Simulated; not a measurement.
# How long does r²SCAN take for ScSi71N96?

The system is a supercell of composition ScSi71N96 with a charge of +1 per cell. A run at the r²SCAN level (168 atoms, 1×1×1 k mesh) took 49 s, on 8 threads of an AMD EPYC 7R43 (Zen 3). Every run below took under a minute.

Cell: 168 atoms, edges of 13.273, 13.273 and 11.705 Å, angles of 90°, 90° and 120°, 10.63 Å³ per atom. Single points with forces, run with an electronic-structure code. Settings: a 1×1×1 k mesh; no spin polarisation.

| Method | Basis | Gap (eV) | Largest force (eV/Å) | Wall time | Hardware | Notes |
| --- | --- | --- | --- | --- | --- | --- |
| PBE | PAW (an earlier set), 420 eV | none | 0.025 | 12 s | 8 threads, AMD EPYC 7R43 (Zen 3) | started from an earlier run |
| r²SCAN | PAW (an earlier set), 500 eV | none | 0.268 | 49 s | 8 threads, AMD EPYC 7R43 (Zen 3) |  |
| r²SCAN | PAW (an earlier set), 500 eV | none | 0.268 | 6.9 s | 1 × NVIDIA H100 + 4 threads, AMD EPYC 7R13 (Zen 3) |  |

No ratio to PBE is drawn for r²SCAN (CPU) or r²SCAN (GPU), since the runs differ in hardware or settings.

The r²SCAN (CPU) run was launched with `dft run input.yaml --threads 8 --pin off --max-ram 19783MiB --backend cpu --events-out ev --progress --plain --runs-dir out`.

Each time is the wall time of a single run on a host shared with other jobs, which makes it rough. Other jobs may have used the GPU too. The program was a development build of December 2026, and later builds may differ in speed. The 1×1×1 mesh is coarse, and a denser one would cost more. Results belong to these settings; their convergence is not shown here.
